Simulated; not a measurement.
# How long does CCSD(T) take for GeSiH3ClF2?

GeSiH3ClF2 (SMILES F[SiH2][GeH]([F])[Cl]) has 8 atoms, and is taken here as neutral and with spin multiplicity 1. A run at the CCSD(T)/def2-TZVPP level (236 basis functions) finished in 3.8 min, on 4 threads of an Arm Neoverse V1. Every run below took under five minutes.

Neighbour distances include: Ge–Cl 2.14 Å, Ge–Si 2.40 Å, Ge–F 1.74 Å, Si–F 1.60 Å. Single points, computed with an electronic-structure code. Each one ran with 4 threads of an Arm Neoverse V1.

| Method | Basis | Energy (hartree) | Correlation energy (hartree) | HOMO–LUMO gap (eV) | Dipole (D) | Wall time | Notes |
| --- | --- | --- | --- | --- | --- | --- | --- |
| PBE-D4 | def2-TZVPP (236 functions) | −3027.60450 | – | 5.01 | 3.07 | 2.7 s | also forces |
| r²SCAN-D4 | def2-TZVPP (236 functions) | −3028.30080 | – | 5.61 | 3.20 | 6.0 s | also forces |
| B3LYP-D4 | def2-TZVPP (236 functions) | −3028.53981 | – | 6.72 | 3.30 | 6.0 s | also forces |
| PBE0-D4 | def2-TZVPP (236 functions) | −3027.72348 | – | 7.14 | – | 3.9 s |  |
| ωB97X-V | def2-TZVPP (236 functions) | −3028.07397 | – | 11.49 | – | 9.5 s |  |
| B2PLYP | def2-TZVPP (236 functions) | −3027.72337 | – | – | – | 6.5 s | 21 frozen orbitals |
| MP2 | def2-QZVPP (433 functions) | −3026.16219 | −1.39655 | – | – | 22 s | 21 frozen orbitals |
| CCSD(T) | def2-TZVPP (236 functions) | −3025.81649 | −1.12486 | – | – | 3.8 min | 21 frozen orbitals |

With matching settings and hardware, r²SCAN-D4/def2-TZVPP took about 2.2 times as long as PBE-D4/def2-TZVPP, and B3LYP-D4/def2-TZVPP about 2.2 times. No ratio to PBE-D4/def2-TZVPP is drawn for the other higher levels, since the runs differ in settings.

The CCSD(T)/def2-TZVPP run was launched with `dft run in.yaml --threads 4 --pin off --events-out ev --progress --plain --max-ram 10444MiB`.

Each time is the wall time of a single run on a host shared with other jobs, which makes it rough. The program was a development build of December 2026, and later builds may differ in speed. Unless noted, its times include a search for a lower state from other starts. Results belong to these settings; their convergence is not shown here.
